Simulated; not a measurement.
# Timings for InTe3: PBE, CCSD and more

InTe3 has 4 atoms, and is taken here with a charge of −1 and with spin multiplicity 1. A run at the CCSD/STO-3G level (108 basis functions) took 5.5 s, on 4 threads of an Arm Neoverse V1. Every run below took under ten seconds.

Neighbour distances: Te–Te 2.73 Å, In–Te 3.09 Å. Single points, computed with an electronic-structure code. Settings: no search from other starts. Hardware for each run: 4 threads of an Arm Neoverse V1.

| Method | Basis | Energy (hartree) | Correlation energy (hartree) | HOMO–LUMO gap (eV) | Wall time | Notes |
| --- | --- | --- | --- | --- | --- | --- |
| PBE-D4 | def2-TZVPD (233 functions) | −994.43486 | – | 1.11 | 3.7 s | core potential; started from an earlier run |
| r²SCAN-D4 | def2-TZVPD (233 functions) | −994.82172 | – | 1.38 | 7.5 s | core potential; started from an earlier run |
| PBE0-D4 | def2-TZVPD (233 functions) | −994.47876 | – | 2.57 | 7.0 s | core potential |
| CCSD | STO-3G (108 functions) | −25324.43408 | −0.07361 | – | 5.5 s | 72 frozen orbitals |

No ratio to PBE-D4/def2-TZVPD is drawn for r²SCAN-D4/def2-TZVPD, PBE0-D4/def2-TZVPD or CCSD/STO-3G, because of different settings or a start from an earlier run.

The CCSD/STO-3G run was launched with `dft run in.yaml --threads 4 --pin off --events-out ev --progress --plain --max-ram 4787MiB`.

Times are wall-clock times, each measured once on a shared host, where other jobs can slow it. The program was a development build of December 2026, and later builds may differ in speed. The results hold for the settings shown, and need not be converged.
